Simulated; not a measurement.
# BaBS: results and run times by method

The system is a crystal of composition BaBS. A run at the r²SCAN level (6 atoms, 8×8×4 k mesh) took 41 s, on 1 thread of an Intel Xeon Platinum 8259CL (Cascade Lake). Every run below took under five minutes.

Cell: 6 atoms, space group P4/nmm, edges of 4.523, 4.523 and 8.027 Å, angles of 90°, 27.37 Å³ per atom. Single points with forces and stress, run with an electronic-structure code. Settings: an 8×8×4 k mesh; no spin polarisation. Each run used 1 thread of an Intel Xeon Platinum 8259CL (Cascade Lake).

| Method | Basis | Gap (eV) | Pressure (GPa) | Largest force (eV/Å) | Wall time | Notes |
| --- | --- | --- | --- | --- | --- | --- |
| PBE | PAW, 420 eV | none | 0.0 | 0.001 | 2.2 min | also bands on a path, DOS, Bader charges and populations |
| r²SCAN | PAW, 500 eV | none | −0.2 | 0.169 | 41 s |  |

No cost ratio is given, since the runs differ in settings.

The r²SCAN run was launched with `dft run input.yaml --threads 1 --pin off --max-ram 2560MiB --backend cpu --events-out ev --progress --plain --runs-dir out`.

Each time is the wall time of a single run on a shared host, where other jobs can slow it. The program was a development build of December 2026, and later builds may differ in speed. The results hold for the settings shown, and need not be converged.
